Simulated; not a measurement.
# Rb2F2: results and run times by method

Rb2F2 has 4 atoms, and is taken here with a charge of +1 and with spin multiplicity 4, which need not be its ground state. A run at the CCSD(T)/def2-TZVPP level (142 basis functions) needed 38 s, on 4 threads of an Arm Neoverse V2, building on an earlier run. Every run below took under a minute.

Neighbour distances: Rb–Rb 5.40 Å. No bond of normal length joins Rb2, F and F, which come within 2.25 Å. Single points, computed with an electronic-structure code. Settings: unrestricted; no search from other starts; core potential; started from an earlier run. Each one ran with 4 threads of an Arm Neoverse V2.

| Method | Basis | Energy (hartree) | Correlation energy (hartree) | Wall time | Notes |
| --- | --- | --- | --- | --- | --- |
| BLYP-D4 | def2-TZVP (128 functions) | −247.52938 | – | 5.5 s |  |
| PBE-D4 | def2-TZVP (128 functions) | −247.40133 | – | 4.7 s |  |
| B97M-V | def2-TZVP (128 functions) | −247.54766 | – | 27 s |  |
| r²SCAN-D4 | def2-TZVP (128 functions) | −247.53260 | – | 10 s |  |
| BHLYP-D4 | def2-TZVP (128 functions) | −247.45944 | – | 7.0 s |  |
| HSE06-D4 | def2-TZVP (128 functions) | −247.38974 | – | 5.0 s |  |
| ωB97X-V | def2-TZVP (128 functions) | −247.49331 | – | 27 s |  |
| MP2 | def2-TZVP (128 functions) | −246.83601 | −0.52592 | 1.2 s | 2 frozen orbitals |
| RPA@PBE | def2-TZVP (128 functions) | −247.18216 | −1.10463 | 5.5 s | 2 frozen orbitals |
| CCSD(T) | def2-TZVPP (142 functions) | −246.94458 | −0.63449 | 38 s | 2 frozen orbitals |

No ratio to PBE-D4/def2-TZVP is drawn for the higher levels, because of different settings or a start from an earlier run.

The CCSD(T)/def2-TZVPP run was launched with `dft run in.yaml --threads 4 --pin off --events-out ev --progress --plain --max-ram 3916MiB`.

Each time is the wall time of a single run on a host shared with other jobs, which makes it rough. The program was a development build of December 2026, and later builds may differ in speed. Results belong to these settings; their convergence is not shown here.
